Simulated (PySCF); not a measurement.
# Timings for NbHCl4: PBE, CCSD(T) and more

NbHCl4 has 6 atoms, and is taken here as neutral and with spin multiplicity 1. A run at the CCSD(T)/def2-TZVP level (194 basis functions) finished in 14 min in PySCF, on 2 threads of an Intel Xeon Platinum 8488C (Sapphire Rapids).

Neighbour distances: Nb–Cl 2.26 to 2.29 Å, Nb–H 1.71 Å. Single points, computed with PySCF 2.14.0. Settings: density fitting; core potential. Hardware for each run: 2 threads of an Intel Xeon Platinum 8488C (Sapphire Rapids).

| Method | Basis | Energy (hartree) | Correlation energy (hartree) | HOMO–LUMO gap (eV) | Dipole (D) | Wall time | Notes |
| --- | --- | --- | --- | --- | --- | --- | --- |
| PBE-D4 | def2-TZVPP (238 functions) | −1897.95876 | – | 2.80 | 0.44 | 24 s |  |
| SVWN5 | def2-TZVPP (238 functions) | −1892.65380 | – | 2.71 | 0.40 | 17 s |  |
| r²SCAN-D4 | def2-TZVPP (238 functions) | −1898.59371 | – | 3.15 | 0.41 | 39 s |  |
| B3LYP-D4 | def2-TZVPP (238 functions) | −1898.75956 | – | 4.41 | 0.37 | 15 s |  |
| PBE0-D4 | def2-TZVPP (238 functions) | −1898.05621 | – | 4.81 | 0.33 | 15 s |  |
| ωB97M-V | def2-TZVPP (238 functions) | −1898.47756 | – | 9.04 | 0.30 | 67 s |  |
| PBE-QIDH | def2-TZVPP (238 functions) | −1897.65451 | – | – | – | 15 s | 20 frozen orbitals |
| MP2 | def2-TZVPP (238 functions) | −1896.44353 | −1.23832 | – | – | 5.7 s | 20 frozen orbitals |
| CCSD(T) | def2-TZVP (194 functions) | −1896.45617 | −1.25843 | – | – | 14 min | 20 frozen orbitals |

On like hardware and at like settings, ωB97M-V/def2-TZVPP took about 2.8 times as long as PBE-D4/def2-TZVPP, PBE-QIDH/def2-TZVPP about 0.63 times and MP2/def2-TZVPP about 0.23 times. A ratio under one can come from fewer iterations or a quieter host. No ratio to PBE-D4/def2-TZVPP is drawn for CCSD(T)/def2-TZVP, since the runs differ in settings.

The CCSD(T)/def2-TZVP run was launched with `python input.py`.

Times are wall-clock times, each measured once on a host shared with other jobs, which makes it rough. Results belong to these settings; their convergence is not shown here.
